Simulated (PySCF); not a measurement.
# C8H9BO4: results and run times by method

C8H9BO4 (SMILES COC(=O)c1cccc(B(O)O)c1) has 22 atoms, and is taken here as neutral and with spin multiplicity 1. An NMR calculation at the CAM-B3LYP/6-31G* level (200 basis functions) took 62 s in PySCF, on 1 thread of an Arm Neoverse V1.

Neighbour distances include: C–O 1.21 to 1.42 Å, B–O 1.35 to 1.36 Å, C–C 1.38 to 1.48 Å, B–C 1.58 Å. NMR calculation, computed with PySCF 2.14.0 (with in-house routines). Settings: 6-31G* (200 functions); density fitting. CAM-B3LYP took 62 s on 1 thread of an Arm Neoverse V1. Result: mean C shielding 72.2 ppm, mean H shielding 26.75 ppm, HOMO–LUMO gap 8.53 eV.

Another geometry was used too. Neighbour distances include: C–O 1.21 to 1.43 Å, B–O 1.37 Å, C–C 1.39 to 1.49 Å, B–C 1.56 Å. NMR calculation, run with PySCF 2.14.0 (with in-house routines). Settings: 6-31G* (200 functions); density fitting. revPBE took 70 s on 1 thread of an Arm Neoverse V1. Result: mean C shielding 74.2 ppm, mean H shielding 26.80 ppm, HOMO–LUMO gap 4.10 eV.

Times are wall-clock times, each measured once on a shared host, where other jobs can slow it. The results hold for the settings shown, and need not be converged.
